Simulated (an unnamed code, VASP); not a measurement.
# How long does HSE06 take for CrTe?

The system is a crystal of composition CrTe. A run at the HSE06 level (2 atoms, 3×3×3 k mesh) needed 3.3 min in VASP, with 1 MPI rank on an Intel Xeon Platinum 8559C (Emerald Rapids).

Starting cell: 2 atoms, space group F-43m, edges of 4.434 Å, angles of 60°, 30.83 Å³ per atom. Relaxation of cell and atoms, computed with VASP 6.6.1. Further output: populations. Settings: plane waves to 550 eV with PAW (Cr_pv, Te); a 5×5×5 k mesh; spin-polarised. r²SCAN+U (U = 4.48 eV on Cr) took 4.5 min with 1 MPI rank on an Intel Xeon Platinum 8488C (Sapphire Rapids). Result: relaxed volume 32.44 Å³/atom, no gap, net moment 4.00 μB.

The time of r²SCAN+U includes a first relaxation with PBE, which took 75 s.

Another cell: 2 atoms, space group F-43m, edges of 4.239 Å, angles of 60°, 26.93 Å³ per atom. Single point with populations, run with VASP 6.6.1. Settings: plane waves to 520 eV with PAW (Cr_pv, Te); a 3×3×3 k mesh; spin-polarised. HSE06 took 3.3 min with 1 MPI rank on an Intel Xeon Platinum 8559C (Emerald Rapids). Result: no gap, pressure 7.7 GPa, net moment 4.00 μB.

The time of HSE06 includes a first step with PBE, which took 13 s.

Another cell: 2 atoms, space group F-43m, edges of 4.345 Å, angles of 60°, 28.99 Å³ per atom. Single point with forces, stress and populations, run with the unnamed code. Settings: plane waves to 420 eV with PAW; a 10×10×10 k mesh; spin-polarised; PBEsol on 4 threads of an Intel Xeon Platinum 8488C (Sapphire Rapids). Result: no gap, pressure 0.0 GPa, net moment 4.00 μB.

Each step of the HSE06 run was launched with `mpirun -np 1 vasp_std > vasp.out`.

Each time is the wall time of a single run on a host shared with other jobs, which makes it rough. The 3×3×3 mesh is coarse, and a denser one would cost more. The results hold for the settings shown, and need not be converged.
